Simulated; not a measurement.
# CH2SSi2 at 2 levels of theory: results, times and hardware

CH2SSi2 (SMILES [SiH]#C[SiH]=S) has 6 atoms, and is taken here as neutral and with spin multiplicity 1. A run at the r²SCAN-D4/def2-SVP level (78 basis functions) finished in 1.4 s, on 2 threads of an Arm Neoverse V1.

Neighbour distances: Si–S 2.00 Å, Si–C 1.71 to 1.85 Å, Si–H 1.45 Å. Single points, computed with an electronic-structure code. Each run used 2 threads of an Arm Neoverse V1.

| Method | Basis | Energy (hartree) | Wall time | Notes |
| --- | --- | --- | --- | --- |
| r²SCAN-D4 | def2-SVP (78 functions) | −1015.91797 | 1.4 s | no search from other starts |
| HF | STO-3G (34 functions) | −1002.66439 | 0.16 s |  |

No ratio is drawn from the two times, since the runs differ in settings.

The r²SCAN-D4/def2-SVP run was launched with `dft run input.yaml --threads 2 --pin off --max-ram 4350MiB --events-out events.jsonl --progress --plain --runs-dir runs`.

Each time is the wall time of a single run on a host shared with other jobs, which makes it rough. The times of the program are those of a development build of December 2026. Unless noted, its times include a search for a lower state from other starts. The results hold for the settings shown, and need not be converged.
